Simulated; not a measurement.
# What LDA and CCSD(T) cost for CH3AlFGa

CH3AlFGa (SMILES [F][Al]1[CH2][GaH]1) has 7 atoms, and is taken here as neutral and with spin multiplicity 1. A run at the CCSD(T)/def2-TZVPP level (194 basis functions) took 78 s, on 2 threads of an Arm Neoverse V2. Every run below took under five minutes.

Neighbour distances include: Ga–Al 2.40 Å, Ga–C 2.04 Å, Al–F 1.65 Å, Al–C 1.93 Å. Single points, computed with an electronic-structure code. Each one ran with 2 threads of an Arm Neoverse V2.

| Method | Basis | Energy (hartree) | Correlation energy (hartree) | HOMO–LUMO gap (eV) | Dipole (D) | Wall time | Notes |
| --- | --- | --- | --- | --- | --- | --- | --- |
| LDA | def2-TZVPP (194 functions) | −2302.04066 | – | 2.10 | – | 1.4 s |  |
| revPBE-D4 | def2-TZVPP (194 functions) | −2306.89921 | – | 2.24 | – | 2.1 s |  |
| B97M-V | def2-TZVPP (194 functions) | −2306.66459 | – | 2.47 | – | 11 s |  |
| r²SCAN-D4 | def2-TZVPP (194 functions) | −2307.02330 | – | 2.54 | 1.56 | 5.5 s | also forces |
| HSE06-D4 | def2-TZVPP (194 functions) | −2306.60276 | – | 3.11 | – | 3.7 s |  |
| PBE0-D4 | def2-TZVPP (194 functions) | −2306.61586 | – | 3.86 | – | 3.2 s |  |
| r²SCAN0-D4 | def2-TZVPP (194 functions) | −2306.97259 | – | 4.06 | – | 6.5 s |  |
| B2PLYP | def2-TZVPP (194 functions) | −2306.55365 | – | – | – | 6.0 s | 16 frozen orbitals |
| MP2 | def2-QZVPP (363 functions) | −2305.35986 | −1.00963 | – | – | 19 s | 16 frozen orbitals |
| RPA@PBE | def2-TZVPP (194 functions) | −2305.37087 | −1.14096 | – | – | 5.0 s | 16 frozen orbitals |
| CCSD(T) | def2-TZVPP (194 functions) | −2305.06208 | −0.76546 | – | – | 78 s | 16 frozen orbitals |

At the same numerical settings on the same kind of machine, B2PLYP/def2-TZVPP took about 4.5 times as long as LDA/def2-TZVPP, RPA@PBE/def2-TZVPP about 3.7 times and CCSD(T)/def2-TZVPP about 57 times. No ratio to LDA/def2-TZVPP is drawn for r²SCAN-D4/def2-TZVPP or MP2/def2-QZVPP, since the runs differ in settings.

The CCSD(T)/def2-TZVPP run was launched with `dft run in.yaml --threads 2 --pin off --events-out ev --progress --plain --max-ram 4352MiB`.

Times are wall-clock times, each measured once on a host shared with other jobs, which makes it rough. The times of the program are those of a development build of December 2026. Unless noted, its times include a search for a lower state from other starts. The results hold for the settings shown, and need not be converged.
